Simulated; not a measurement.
# What PBE and r²SCAN cost for NpTlS2

The system is a crystal of composition NpTlS2. A run at the r²SCAN level (4 atoms, 10×10×10 k mesh) took 60 s, on 2 threads of an Intel Xeon 6975P-C (Granite Rapids).

Cell: 4 atoms, space group R-3m, edges of 7.829 Å, angles of 30.4°, 27.31 Å³ per atom. Single points with forces and stress, computed with an electronic-structure code. Settings: a 10×10×10 k mesh. Hardware for each run: 2 threads of an Intel Xeon 6975P-C (Granite Rapids).
- PBE (plane waves to 420 eV with PAW; no spin polarisation): 5.0 s; no gap, pressure −3.8 GPa, largest force 0.473 eV/Å
- r²SCAN (plane waves to 500 eV with PAW; spin-polarised; also populations and fields on a grid): 60 s; gap 0.47 eV, pressure 1.8 GPa, largest force 0.599 eV/Å, net moment 4.00 μB

No ratio is drawn from the two times, since the runs differ in settings.

The r²SCAN run was launched with `dft run input.yaml --threads 2 --pin off --max-ram 3072MiB --backend cpu --events-out ev --progress --plain --runs-dir out`.

Each time is the wall time of a single run on a shared host, where other jobs can slow it. The program was a development build of December 2026, and later builds may differ in speed. With spin, its times can include a search for a lower state. Gaps are read on the k mesh, which can miss the band edges. Some runs may not have reached the lowest state. The results hold for the settings shown, and need not be converged.
